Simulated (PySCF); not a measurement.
# How long does PBE0 take for C3H7N?

C3H7N (SMILES [H]N=CCC) has 11 atoms, and is taken here as neutral and with spin multiplicity 1. An NMR calculation at the PBE0/pcSseg-1 level (103 basis functions) took 7.3 s in PySCF, on 1 thread of an Intel Xeon Platinum 8488C (Sapphire Rapids). Every run below took under a minute.

Neighbour distances: C–N 1.27 Å, C–C 1.50 to 1.52 Å, N–H 1.03 Å, C–H 1.10 to 1.11 Å. NMR calculations, computed with PySCF 2.14.0 (with in-house routines). Settings: density fitting. Each one ran with 1 thread of an Intel Xeon Platinum 8488C (Sapphire Rapids).
- CAM-B3LYP (pcSseg-2, 242 functions): 24 s; mean C shielding 100.4 ppm, mean H shielding 27.83 ppm, HOMO–LUMO gap 9.91 eV
- PBE0 (pcSseg-1, 103 functions; also field gradients and fields on a grid): 7.3 s; mean C shielding 106.5 ppm, mean H shielding 27.80 ppm, HOMO–LUMO gap 7.47 eV

No ratio is drawn from the two times, since the runs differ in settings.

Each time is the wall time of a single run on a shared host, where other jobs can slow it. Results belong to these settings; their convergence is not shown here.
